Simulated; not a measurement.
# What r²SCAN and CCSD(T) cost for C5H9GeN

C5H9GeN (SMILES Cc1c[nH]c[c]1[GeH3]) has 16 atoms, and is taken here as neutral and with spin multiplicity 1. A run at the CCSD(T)/def2-SVP level (161 basis functions) took 4.7 min, on 2 threads of an AMD EPYC (Zen 3).

Neighbour distances include: Ge–C 1.93 Å, C–N 1.37 to 1.38 Å, C–C 1.39 to 1.50 Å, Ge–H 1.55 Å. Single points, computed with an electronic-structure code. Hardware for each run: 2 threads of an AMD EPYC (Zen 3).

| Method | Basis | Energy (hartree) | Correlation energy (hartree) | Wall time | Notes |
| --- | --- | --- | --- | --- | --- |
| MP2 | def2-TZVPP (360 functions) | −2325.75053 | −1.28661 | 62 s | 15 frozen orbitals |
| CCSD(T) | def2-SVP (161 functions) | −2325.09679 | −1.16616 | 4.7 min | 15 frozen orbitals |

No cost ratio is given, since the runs differ in settings.

Another geometry was used too. Neighbour distances include: Ge–C 1.92 Å, C–N 1.35 to 1.36 Å, C–C 1.37 to 1.49 Å, Ge–H 1.49 to 1.50 Å. Single point, computed with an electronic-structure code. Settings: def2-SVP (161 functions); no search from other starts. r²SCAN-D4 took 9.0 s on 2 threads of an AMD EPYC (Zen 3). Result: energy −2327.09455 hartree, HOMO–LUMO gap 5.55 eV.

The CCSD(T)/def2-SVP run was launched with `dft run input.yaml --threads 2 --pin off --max-ram 5220MiB --events-out events.jsonl --progress --plain --runs-dir runs`.

Each time is the wall time of a single run on a shared host, where other jobs can slow it. The program was a development build of December 2026, and later builds may differ in speed. Unless noted, its times include a search for a lower state from other starts. Results belong to these settings; their convergence is not shown here.
